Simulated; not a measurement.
How long does r²SCAN take for Co2Sn?

The system is a crystal of composition Co2Sn. A run at the r²SCAN level (6 atoms, 4×4×4 k mesh) took 38 s, on 1 thread of an Arm Neoverse V2.

Cell: 6 atoms, space group Fd-3m, edges of 4.993 Å, angles of 60°, 14.67 Å³ per atom. Single points with forces, stress and populations, computed with an electronic-structure code. Settings: a 4×4×4 k mesh; spin-polarised.

Method  Basis        Gap (eV)  Pressure (GPa)  Net moment (μB)  Wall time  Hardware
PBE     PAW, 420 eV  none      522.2           1.81             5.9 s      1 thread, Intel Xeon 6975P-C (Granite Rapids)
r²SCAN  PAW, 500 eV  none      513.3           1.91             38 s       1 thread, Arm Neoverse V2

No ratio is drawn from the two times, since the runs differ in hardware and settings.

The starting cell is the same as above. Relaxation of cell and atoms, computed with an electronic-structure code. Further output: populations. Settings: plane waves to 500 eV with PAW; a 4×4×4 k mesh; spin-polarised. r²SCAN took 16 min on 1 thread of an Arm Neoverse V2. Result: relaxed volume 66.60 Å³/atom, no gap, net moment 7.97 μB.

The r²SCAN (single point) run was launched with:
    dft run input.yaml --threads 1 --pin off --max-ram 3072MiB --backend cpu --events-out ev --progress --plain --runs-dir out

Times are wall-clock times, each measured once on a shared host, where other jobs can slow it. The times of the program are those of a development build of December 2026. Some runs may not have reached the lowest state. The results hold for the settings shown, and need not be converged.
